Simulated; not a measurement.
# CH3F3SSi: results and run times by method

CH3F3SSi (SMILES FC[Si](F)(F)S) has 9 atoms, and is taken here as neutral and with spin multiplicity 1. A run at the CCSD(T)/def2-TZVPP level (250 basis functions) needed 4.0 min, on 4 threads of an Arm Neoverse V2.

Neighbour distances include: Si–S 2.10 Å, Si–F 1.58 Å, Si–C 1.88 Å, C–F 1.39 Å. Single points, computed with an electronic-structure code. Each run used 4 threads of an Arm Neoverse V2.

| Method | Basis | Energy (hartree) | Correlation energy (hartree) | HOMO–LUMO gap (eV) | Dipole (D) | Wall time | Notes |
| --- | --- | --- | --- | --- | --- | --- | --- |
| LDA | def2-TZVPP (250 functions) | −1022.67475 | – | 5.71 | – | 1.4 s |  |
| BLYP-D4 | def2-TZVPP (250 functions) | −1027.43731 | – | 5.82 | – | 2.2 s |  |
| B97M-V | def2-TZVPP (250 functions) | −1027.18534 | – | 6.54 | – | 10 s |  |
| r²SCAN-D4 | def2-TZVPP (250 functions) | −1027.27337 | – | 6.48 | 1.39 | 5.5 s | also forces |
| HSE06-D4 | def2-TZVPP (250 functions) | −1026.85193 | – | 7.34 | – | 3.9 s |  |
| LC-ωPBE | def2-TZVPP (250 functions) | −1027.07598 | – | 13.25 | – | 2.8 s |  |
| PBE0-D4 | def2-TZVPP (250 functions) | −1026.88036 | – | 8.13 | – | 3.5 s |  |
| PBE-QIDH | def2-TZVPP (250 functions) | −1026.66700 | – | – | – | 6.5 s | 14 frozen orbitals |
| MP2 | def2-QZVPP (458 functions) | −1026.09243 | −1.31376 | – | – | 22 s | 14 frozen orbitals |
| RPA@PBE | def2-TZVPP (250 functions) | −1026.53809 | −1.87444 | – | – | 6.0 s | 14 frozen orbitals |
| CCSD(T) | def2-TZVPP (250 functions) | −1026.02015 | −1.27789 | – | – | 4.0 min | 14 frozen orbitals |

With matching settings and hardware, PBE-QIDH/def2-TZVPP took about 4.8 times as long as LDA/def2-TZVPP, RPA@PBE/def2-TZVPP about 4.5 times and CCSD(T)/def2-TZVPP about 180 times. No ratio to LDA/def2-TZVPP is drawn for r²SCAN-D4/def2-TZVPP or MP2/def2-QZVPP, since the runs differ in settings.

The CCSD(T)/def2-TZVPP run was launched with `dft run in.yaml --threads 4 --pin off --events-out ev --progress --plain --max-ram 10444MiB`.

Each time is the wall time of a single run on a shared host, where other jobs can slow it. The program was a development build of December 2026, and later builds may differ in speed. Unless noted, its times include a search for a lower state from other starts. The results hold for the settings shown, and need not be converged.
